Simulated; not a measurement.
# The cost of calculations on C4H5FO4

C4H5FO4 (SMILES O=C(O)C1OCC(F)O1) has 14 atoms, and is taken here as neutral and with spin multiplicity 1. A run at the r²SCAN-D4/def2-SVP level (151 basis functions) took 2.4 s, on 4 threads of an Arm Neoverse V1. Every run below took under ten seconds.

Neighbour distances include: C–F 1.38 Å, C–O 1.20 to 1.42 Å, C–C 1.54 to 1.55 Å, O–H 0.97 Å. Single points, run with an electronic-structure code. Each run used 4 threads of an Arm Neoverse V1.

| Method | Basis | Energy (hartree) | Wall time | Notes |
| --- | --- | --- | --- | --- |
| r²SCAN-D4 | def2-SVP (151 functions) | −555.47426 | 2.4 s | no search from other starts |
| HF | STO-3G (50 functions) | −545.94101 | 0.24 s |  |

No cost ratio is given, since the runs differ in settings.

The r²SCAN-D4/def2-SVP run was launched with `dft run input.yaml --threads 4 --pin off --max-ram 7830MiB --events-out events.jsonl --progress --plain --runs-dir runs`.

Times are wall-clock times, each measured once on a host shared with other jobs, which makes it rough. The program was a development build of December 2026, and later builds may differ in speed. Unless noted, its times include a search for a lower state from other starts. Results belong to these settings; their convergence is not shown here.
